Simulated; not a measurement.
# The cost of calculations on Be22Mo

The system is a periodic cell of composition Be22Mo. A run at the r²SCAN level (46 atoms, 5×5×5 k mesh) took 91 s, on 1 thread of an Arm Neoverse V2.

Cell: 46 atoms, space group Fd-3m, edges of 8.184 Å, angles of 60°, 8.43 Å³ per atom. Single points with forces, stress, populations and field gradients, run with an electronic-structure code. Settings: a 5×5×5 k mesh; no spin polarisation. Each run used 1 thread of an Arm Neoverse V2.

| Method | Basis | Gap (eV) | Pressure (GPa) | Largest force (eV/Å) | Wall time | Notes |
| --- | --- | --- | --- | --- | --- | --- |
| PBE | PAW, 420 eV | none | −0.4 | 0.034 | 45 s |  |
| r²SCAN | PAW, 500 eV | none | −0.5 | 0.029 | 91 s | also fields on a grid |

No ratio is drawn from the two times, since the runs differ in settings.

The r²SCAN run was launched with `dft run input.yaml --threads 1 --pin off --max-ram 2560MiB --backend cpu --events-out ev --progress --plain --runs-dir out`.

Each time is the wall time of a single run on a host shared with other jobs, which makes it rough. The program was a development build of December 2026, and later builds may differ in speed. Results belong to these settings; their convergence is not shown here.
